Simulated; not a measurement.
# How long does r²SCAN take for RbO3I?

The system is a crystal of composition RbO3I. A run at the r²SCAN level (5 atoms, 8×6×6 k mesh) finished in 30 s, on 1 thread of an Arm Neoverse V2. Every run below took under a minute.

Starting cell: 5 atoms, space group Amm2, edges of 4.435, 4.590 and 4.590 Å, angles of 89.6°, 90° and 90°, 18.69 Å³ per atom. Relaxation of cell and atoms, computed with an electronic-structure code. Settings: plane waves to 420 eV with PAW; a 4×4×4 k mesh; no spin polarisation. PBE took 41 s on 1 thread of an Arm Neoverse V2. Result: relaxed volume 18.62 Å³/atom, gap 2.15 eV.

Another cell: 5 atoms, space group Amm2, edges of 4.118, 4.787 and 4.787 Å, angles of 89.6°, 90° and 90°, 18.87 Å³ per atom. Single point with forces and stress, run with an electronic-structure code. Settings: plane waves to 500 eV with PAW; an 8×6×6 k mesh; no spin polarisation. r²SCAN took 30 s on 1 thread of an Arm Neoverse V2. Result: gap 2.25 eV, pressure −3.5 GPa, largest force 0.673 eV/Å.

The forces show that the atoms are well away from equilibrium.

The r²SCAN run was launched with `dft run input.yaml --threads 1 --pin off --max-ram 2560MiB --backend cpu --events-out ev --progress --plain --runs-dir out`.

Times are wall-clock times, each measured once on a shared host, where other jobs can slow it. The program was a development build of December 2026, and later builds may differ in speed. Gaps are read on the k mesh, which can miss the band edges. The results hold for the settings shown, and need not be converged.
